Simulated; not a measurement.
# Timings for BeZn4O3: PBE and r²SCAN

The system is a crystal of composition BeZn4O3. A run at the r²SCAN level (8 atoms, 10×10×4 k mesh) needed 70 s, on 1 thread of an AMD EPYC 7R43 (Zen 3).

Cell: 8 atoms, space group P-4m2, edges of 2.947, 2.947 and 11.225 Å, angles of 90°, 12.19 Å³ per atom. Single points with forces and stress, computed with an electronic-structure code. Settings: no spin polarisation. Hardware for each run: 1 thread of an AMD EPYC 7R43 (Zen 3).
- PBE (plane waves to 420 eV with PAW; 8×8×2 mesh): 19 s; no gap, pressure 0.1 GPa, largest force 0.024 eV/Å
- r²SCAN (plane waves to 500 eV with PAW; 10×10×4 mesh): 70 s; no gap, pressure −4.6 GPa, largest force 0.206 eV/Å

No ratio is drawn from the two times, since the runs differ in settings.

The r²SCAN run was launched with `dft run input.yaml --threads 1 --pin off --max-ram 2560MiB --backend cpu --events-out ev --progress --plain --runs-dir out`.

Times are wall-clock times, each measured once on a host shared with other jobs, which makes it rough. The program was a development build of December 2026, and later builds may differ in speed. Results belong to these settings; their convergence is not shown here.
